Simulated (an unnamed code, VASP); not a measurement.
# How long does r²SCAN take for WZnO4?

The system is a crystal of composition WZnO4. A relaxation of cell and atoms at the r²SCAN+rVV10 level (6 atoms, 8×8×6 k mesh) needed 56 min in VASP, with 1 MPI rank on an Intel Xeon (Emerald Rapids).

Starting cell: 6 atoms, space group P4/mmm, edges of 3.396, 3.396 and 5.006 Å, angles of 90°, 9.62 Å³ per atom. Relaxation of cell and atoms, run with VASP 6.6.1. Settings: plane waves to 660 eV with PAW (O, W_sv, Zn); an 8×8×6 k mesh; no spin polarisation. r²SCAN+rVV10 took 56 min with 1 MPI rank on an Intel Xeon (Emerald Rapids). Result: relaxed volume 9.66 Å³/atom, no gap.

The time of r²SCAN+rVV10 includes a first relaxation with PBE, which took 11 min.

Starting cell: 6 atoms, space group P1, edges of 3.421, 3.382 and 4.984 Å, angles of 90.9°, 90.2° and 89.2°, 9.61 Å³ per atom. Relaxation of cell and atoms, run with the unnamed code. Settings: plane waves to 420 eV with PAW; a 6×6×4 k mesh; no spin polarisation; PBEsol. Result: relaxed volume 10.30 Å³/atom, gap 1.80 eV.

Each step of the r²SCAN+rVV10 run was launched with `mpirun -np 1 vasp_std > vasp.out`.

Times are wall-clock times, each measured once on a host shared with other jobs, which makes it rough. The unnamed code was a development build of December 2026. Gaps are read on the k mesh, which can miss the band edges. The results hold for the settings shown, and need not be converged.
